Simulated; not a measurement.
CHGeN at 13 levels of theory: results, times and hardware

CHGeN has 4 atoms, and is taken here as neutral and with spin multiplicity 1. A run at the CCSDT(Q)/cc-pVDZ level (60 basis functions) finished in 7.8 min, on 1 thread of an Intel Xeon at 2.5 GHz.

Neighbour distances: Ge–C 1.88 Å, C–N 1.16 Å, Ge–H 1.54 Å. Single points, computed with an electronic-structure code. Each run used 1 thread of an Intel Xeon at 2.5 GHz.

Method          Basis                   Energy (hartree)  Correlation energy (hartree)  Dipole (D)  Wall time  Notes
PBE             cc-pVDZ (60 functions)  −2169.93158       –                             –           11 s       unrestricted
revPBE          cc-pVDZ (60 functions)  −2170.17801       –                             –           11 s       unrestricted
r²SCAN          cc-pVDZ (60 functions)  −2170.29000       –                             2.84        28 s       unrestricted; also forces
HF              cc-pVDZ (60 functions)  −2168.18430       –                             –           20 s       unrestricted
B3LYP           cc-pVDZ (60 functions)  −2170.40625       –                             –           9.0 s      unrestricted
r²SCAN0         cc-pVDZ (60 functions)  −2170.25618       –                             –           22 s       unrestricted
ωB97M-V         cc-pVDZ (60 functions)  −2170.22023       –                             2.79        27 s       unrestricted; also forces
B2PLYP          cc-pVDZ (60 functions)  −2169.85556       –                             –           16 s       16 frozen orbitals; unrestricted
MP2             cc-pVDZ (60 functions)  −2168.52369       −0.33939                      –           21 s       16 frozen orbitals; unrestricted; also forces
RPA@PBE         cc-pVDZ (60 functions)  −2168.70531       −0.56304                      –           17 s       16 frozen orbitals; unrestricted
SC-NEVPT2(6,6)  6-31G (49 functions)    −2168.05379       –                             –           8.5 s      frozen core; no search from other starts; also forces
CCSD(T)         cc-pVDZ (60 functions)  −2168.56573       −0.38144                      –           73 s       16 frozen orbitals; unrestricted; also forces
CCSDT(Q)        cc-pVDZ (60 functions)  −2168.56869       −0.38438                      –           7.8 min    16 frozen orbitals; unrestricted

No ratio to PBE/cc-pVDZ is drawn for the higher levels, because of different settings or searches for a lower state. ⟨S²⟩ of the unrestricted determinant reaches 0.52, against 0.00 for a pure spin state. CCSDT(Q)/cc-pVDZ lies 2.96 millihartree below CCSD(T)/cc-pVDZ. The T1 diagnostic reaches 0.089, so coupled cluster is less dependable here than usual. A busy host probably lengthened the run of HF/cc-pVDZ.

The CCSDT(Q)/cc-pVDZ run was launched with:
    dft run in.yaml --threads 1 --pin off --events-out ev --progress --plain --max-ram 2393MiB

Each time is the wall time of a single run on a shared host, where other jobs can slow it. The times of the program are those of a development build of December 2026. Unless noted, its times include a search for a lower state from other starts. The results hold for the settings shown, and need not be converged.
